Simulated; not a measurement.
# CH4Si2 at 6 levels of theory: results, times and hardware

CH4Si2 has 7 atoms, and is taken here as neutral and with spin multiplicity 1. A run at the CCSD(T)/def2-TZVPP level (171 basis functions) finished in 14 s, on 2 threads of an Arm Neoverse V2. Every run below took under a minute.

Neighbour distances: Si–Si 2.33 Å, Si–C 1.86 to 1.92 Å, Si–H 1.48 Å, C–H 1.09 to 1.10 Å. Single points, run with an electronic-structure code. Settings: def2-TZVPP (171 functions). Each one ran with 2 threads of an Arm Neoverse V2.

| Method | Energy (hartree) | Correlation energy (hartree) | HOMO–LUMO gap (eV) | Wall time | Notes |
| --- | --- | --- | --- | --- | --- |
| PBE-D4 | −619.09080 | – | – | 1.6 s |  |
| r²SCAN-D4 | −619.35764 | – | – | 3.0 s |  |
| B3LYP-D4 | −619.49121 | – | – | 1.9 s |  |
| PBE0-D4 | −619.14914 | – | 2.97 | 1.9 s |  |
| ωB97M-V | −619.37319 | – | – | 6.5 s |  |
| CCSD(T) | −618.45224 | −0.45319 | – | 14 s | 11 frozen orbitals |

With matching settings and hardware, r²SCAN-D4 took about 1.8 times as long as PBE-D4, ωB97M-V about 4.1 times and CCSD(T) about 8.8 times.

The CCSD(T) run was launched with `dft run in.yaml --threads 2 --pin off --events-out ev --progress --plain --max-ram 4352MiB`.

Times are wall-clock times, each measured once on a host shared with other jobs, which makes it rough. The times of the program are those of a development build of December 2026. Unless noted, its times include a search for a lower state from other starts. Results belong to these settings; their convergence is not shown here.
